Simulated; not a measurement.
# MgMn4ZnS8 at 2 levels of theory: results, times and hardware

The system is a crystal of composition MgMn4ZnS8. A run at the r²SCAN level (14 atoms, 6×6×6 k mesh) took 16 min, on 1 thread of an Arm Neoverse V2.

Cell: 14 atoms, space group C2/m, edges of 7.054, 7.054 and 7.393 Å, angles of 120.2°, 120.2° and 59.4°, 18.45 Å³ per atom. Single points with forces, stress, populations and field gradients, run with an electronic-structure code. Settings: a 6×6×6 k mesh; spin-polarised. Hardware for each run: 1 thread of an Arm Neoverse V2.
- PBE (plane waves to 420 eV with PAW): 7.7 min; no gap, pressure −0.6 GPa, largest force 0.094 eV/Å, net moment 14.50 μB
- r²SCAN (plane waves to 500 eV with PAW; also fields on a grid): 16 min; no gap, pressure 1.2 GPa, largest force 0.304 eV/Å, net moment 16.00 μB

No cost ratio is given, since the runs differ in settings.

The r²SCAN run was launched with `dft run input.yaml --threads 1 --pin off --max-ram 3072MiB --backend cpu --events-out ev --progress --plain --runs-dir out`.

Each time is the wall time of a single run on a shared host, where other jobs can slow it. The times of the program are those of a development build of December 2026. With spin, its times can include a search for a lower state. Some runs may not have reached the lowest state. Results belong to these settings; their convergence is not shown here.
